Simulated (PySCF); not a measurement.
# C6H5NS: results and run times by method

C6H5NS (SMILES c1cc2sccc2[nH]1) has 13 atoms, and is taken here as neutral and with spin multiplicity 1. An NMR calculation at the PBE0/pcSseg-1 level (168 basis functions) needed 17 s in PySCF, on 1 thread of an Arm Neoverse V2. Every run below took under a minute.

Neighbour distances include: C–S 1.73 to 1.74 Å, C–N 1.36 to 1.37 Å, C–C 1.36 to 1.41 Å, N–H 1.01 Å. NMR calculations, computed with PySCF 2.14.0 (with in-house routines). Settings: pcSseg-1 (168 functions); density fitting. Each one ran with 1 thread of an Arm Neoverse V2.
- revPBE: 24 s; mean C shielding 62.6 ppm, mean H shielding 24.88 ppm, HOMO–LUMO gap 3.94 eV
- PBE0 (also field gradients): 17 s; mean C shielding 61.8 ppm, mean H shielding 24.67 ppm, HOMO–LUMO gap 5.70 eV

No cost ratio is given, since the runs differ in settings.

Each time is the wall time of a single run on a shared host, where other jobs can slow it. Results belong to these settings; their convergence is not shown here.
